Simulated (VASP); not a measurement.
# What PBE and r²SCAN cost for SrH12O6Br2

The system is a periodic cell of composition SrH12O6Br2. A run at the r²SCAN level (21 atoms, 3×3×5 k mesh) took 12 min in VASP, with 1 MPI rank on an Intel Xeon Platinum 8488C (Sapphire Rapids).

Cell: 21 atoms, space group P321, edges of 8.204, 8.204 and 4.159 Å, angles of 90°, 90° and 120°, 11.54 Å³ per atom. Single points with forces and stress, run with VASP 6.6.1. Settings: plane waves to 520 eV with PAW (Br, H, O, Sr_sv); a 3×3×5 k mesh; no spin polarisation. Each one ran with 1 MPI rank on an Intel Xeon Platinum 8488C (Sapphire Rapids).

| Method | Gap (eV) | Pressure (GPa) | Largest force (eV/Å) | Wall time | Notes |
| --- | --- | --- | --- | --- | --- |
| LDA | 3.93 | −1.8 | 0.501 | 3.6 min | also field gradients |
| PBE | 4.25 | 1.0 | 0.096 | 2.4 min |  |
| r²SCAN | 4.77 | −1.2 | 0.382 | 12 min | also field gradients |

With matching settings and hardware, r²SCAN took about 3.4 times as long as LDA. The gap is 0.52 eV wider with r²SCAN than with PBE. The time of r²SCAN includes a first step with PBE, which took 3.2 min.

Each step of the r²SCAN run was launched with `mpirun -np 1 vasp_std > vasp.out`.

Each time is the wall time of a single run on a shared host, where other jobs can slow it. Gaps are read on the k mesh, which can miss the band edges. Results belong to these settings; their convergence is not shown here.
